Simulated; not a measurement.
# Timings for AgPb2: PBE and r²SCAN

The system is a crystal of composition AgPb2. A run at the r²SCAN level (3 atoms, 12×12×12 k mesh) needed 73 s, on 1 thread of an Arm Neoverse V1.

Cell: 3 atoms, space group Fm-3m, edges of 4.988 Å, angles of 60°, 29.25 Å³ per atom. Single points with forces, stress, bands on a path, DOS, Bader charges, populations and fields on a grid, computed with an electronic-structure code. Settings: a 12×12×12 k mesh; no spin polarisation. Hardware for each run: 1 thread of an Arm Neoverse V1.
- PBE (plane waves to 420 eV with PAW): 38 s; no gap, pressure 0.0 GPa
- r²SCAN (plane waves to 500 eV with PAW): 73 s; no gap, pressure −1.7 GPa

No cost ratio is given, since the runs differ in settings.

The r²SCAN run was launched with `dft run input.yaml --threads 1 --pin off --max-ram 2048MiB --backend cpu --events-out ev --progress --plain --runs-dir out`.

Times are wall-clock times, each measured once on a host shared with other jobs, which makes it rough. The program was a development build of December 2026, and later builds may differ in speed. Results belong to these settings; their convergence is not shown here.
